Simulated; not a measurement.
# How long does r²SCAN take for CH4ClSiSn?

CH4ClSiSn (SMILES Cl[SiH+][CH2][SnH]) has 8 atoms, and is taken here with a charge of +1 and with spin multiplicity 1. A run at the r²SCAN-D4/def2-SVP level (96 basis functions) finished in 6.6 s, on 1 thread of an AMD EPYC (Zen 3). Every run below took under ten seconds.

Neighbour distances include: Sn–C 2.41 Å, Si–Cl 1.94 Å, Si–C 1.85 Å, Sn–H 1.85 Å. Single points, run with an electronic-structure code. Each run used 1 thread of an AMD EPYC (Zen 3).
- r²SCAN-D4 (def2-SVP, 96 functions; no search from other starts; core potential): 6.6 s; energy −1003.97545 hartree, HOMO–LUMO gap 2.87 eV
- HF (STO-3G, 54 functions): 2.6 s; energy −6743.01220 hartree

No ratio is drawn from the two times, since the runs differ in settings.

The r²SCAN-D4/def2-SVP run was launched with `dft run input.yaml --threads 1 --pin off --max-ram 2610MiB --events-out events.jsonl --progress --plain --runs-dir runs`.

Times are wall-clock times, each measured once on a shared host, where other jobs can slow it. The times of the program are those of a development build of December 2026. Unless noted, its times include a search for a lower state from other starts. The results hold for the settings shown, and need not be converged.
